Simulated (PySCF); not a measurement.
# What ωB97X and PBE0 cost for C2H11BO2Si2

C2H11BO2Si2 (SMILES COB(OC)[SiH2][SiH3]) has 18 atoms, and is taken here as neutral and with spin multiplicity 1. A TDDFT calculation at the PBE0/def2-SVPD level (242 basis functions) needed 54 s in PySCF, on 1 thread of an Intel Xeon Platinum 8375C (Ice Lake). Every run below took under a minute.

Neighbour distances include: Si–Si 2.31 Å, B–Si 1.97 Å, C–O 1.40 to 1.41 Å, B–O 1.35 to 1.36 Å. TDDFT calculation with polarisability, run with PySCF 2.14.0 (with in-house routines). Settings: def2-SVPD (242 functions); density fitting. PBE0 (6 singlets and 2 triplets) took 54 s on 1 thread of an Intel Xeon Platinum 8375C (Ice Lake). Result: lowest singlet excitation 6.10 eV, HOMO–LUMO gap 7.44 eV.

Another geometry was used too. Neighbour distances include: Si–Si 2.34 Å, B–Si 2.04 Å, C–O 1.40 to 1.41 Å, B–O 1.36 Å. Single point with fields on a grid, computed with PySCF 2.14.0 (with in-house routines). Settings: ma-def2-SVP (189 functions); density fitting. ωB97X-D3(BJ) took 20 s on 1 thread of an Arm Neoverse V1. Result: energy −836.97084 hartree, HOMO–LUMO gap 11.29 eV, dipole 2.43 D.

Each time is the wall time of a single run on a host shared with other jobs, which makes it rough. Results belong to these settings; their convergence is not shown here.
